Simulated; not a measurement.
GaAlN at 12 levels of theory: results, times and hardware

GaAlN has 3 atoms, and is taken here with a charge of +1 and with spin multiplicity 1. A run at the CCSDT(Q)/cc-pVTZ level (107 basis functions) needed 26 s, on one NVIDIA H100 GPU and 2 threads of an AMD EPYC 7R13 (Zen 3). Every run below took under five minutes.

Neighbour distances: Ga–N 1.78 Å, Al–N 1.71 Å. Single points, computed with an electronic-structure code. Settings: unrestricted.

Method    Basis                    Energy (hartree)  Correlation energy (hartree)  Wall time  Hardware                                            Notes
LDA       cc-pVDZ (59 functions)   −2217.16583       –                             7.0 s      1 thread, Arm Neoverse V1
PBE       cc-pVDZ (59 functions)   −2221.19954       –                             14 s       1 thread, Arm Neoverse V1
r²SCAN    cc-pVDZ (59 functions)   −2221.61164       –                             38 s       1 thread, Arm Neoverse V1                           also forces
HF        cc-pVDZ (59 functions)   −2219.30277       –                             7.0 s      1 thread, Arm Neoverse V1
B3LYP     cc-pVDZ (59 functions)   −2221.74927       –                             11 s       1 thread, Arm Neoverse V1
PBE0      cc-pVDZ (59 functions)   −2221.24729       –                             16 s       1 thread, Arm Neoverse V1                           also forces
r²SCANh   cc-pVDZ (59 functions)   −2221.59329       –                             28 s       1 thread, Arm Neoverse V1
B2PLYP    cc-pVDZ (59 functions)   −2221.10436       –                             15 s       1 thread, Arm Neoverse V1                           20 frozen orbitals
MP2       cc-pVDZ (59 functions)   −2219.55321       −0.25045                      9.5 s      1 thread, Arm Neoverse V1                           15 frozen orbitals
RPA@PBE   cc-pVDZ (59 functions)   −2219.65438       −0.43062                      24 s       1 thread, Arm Neoverse V1                           20 frozen orbitals
CCSDT     cc-pVDZ (59 functions)   −2219.56133       −0.25856                      50 s       1 thread, Arm Neoverse V1                           20 frozen orbitals
CCSDT(Q)  cc-pVDZ (59 functions)   −2219.56563       −0.26285                      59 s       1 thread, Arm Neoverse V1                           20 frozen orbitals
CCSDT(Q)  cc-pVTZ (107 functions)  −2219.71597       −0.31116                      26 s       1 × NVIDIA H100 + 2 threads, AMD EPYC 7R13 (Zen 3)  20 frozen orbitals

No ratio to PBE/cc-pVDZ is drawn for the higher levels, because of different hardware or settings or searches for a lower state. ⟨S²⟩ of the unrestricted determinant reaches 0.98, against 0.00 for a pure spin state. The T1 diagnostic reaches 0.085, so coupled cluster is less dependable here than usual.

The CCSDT(Q)/cc-pVTZ run was launched with:
    dft run in.yaml --threads 2 --pin off --events-out ev --progress --plain --max-ram 24576MiB --backend cuda --devices 0, --max-vram 18GiB

Times are wall-clock times, each measured once on a shared host, where other jobs can slow it. Other jobs may have used the GPU too. The times of the program are those of a development build of December 2026. Unless noted, its times include a search for a lower state from other starts. The results hold for the settings shown, and need not be converged.
